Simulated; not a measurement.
# CH7F3OSi3 at 3 levels of theory: results, times and hardware

CH7F3OSi3 (SMILES O[Si]([SiH3])([SiH3])C(F)(F)F) has 15 atoms, and is taken here as neutral and with spin multiplicity 1. A run at the CCSD(T)/def2-SVP level (159 basis functions) took 2.2 min, on 2 threads of an Arm Neoverse V1. Every run below took under five minutes.

Neighbour distances include: Si–Si 2.35 to 2.36 Å, Si–O 1.69 Å, Si–C 1.96 Å, C–F 1.36 Å. Single points, run with an electronic-structure code. Each run used 2 threads of an Arm Neoverse V1.

| Method | Basis | Energy (hartree) | Correlation energy (hartree) | Wall time | Notes |
| --- | --- | --- | --- | --- | --- |
| MP2 | def2-TZVPP (379 functions) | −1283.68869 | −1.51381 | 31 s | 20 frozen orbitals |
| CCSD(T) | def2-SVP (159 functions) | −1282.60719 | −1.26308 | 2.2 min | 20 frozen orbitals |

No cost ratio is given, since the runs differ in settings.

Another geometry was used too. Neighbour distances include: Si–Si 2.33 Å, Si–O 1.63 Å, Si–C 1.97 Å, C–F 1.35 to 1.36 Å. Single point, run with an electronic-structure code. Settings: def2-SVP (159 functions); no search from other starts. r²SCAN-D4 took 5.7 s on 2 threads of an Arm Neoverse V1. Result: energy −1284.71997 hartree, HOMO–LUMO gap 5.39 eV.

The CCSD(T)/def2-SVP run was launched with `dft run input.yaml --threads 2 --pin off --max-ram 5220MiB --events-out events.jsonl --progress --plain --runs-dir runs`.

Times are wall-clock times, each measured once on a shared host, where other jobs can slow it. The times of the program are those of a development build of December 2026. Unless noted, its times include a search for a lower state from other starts. Results belong to these settings; their convergence is not shown here.
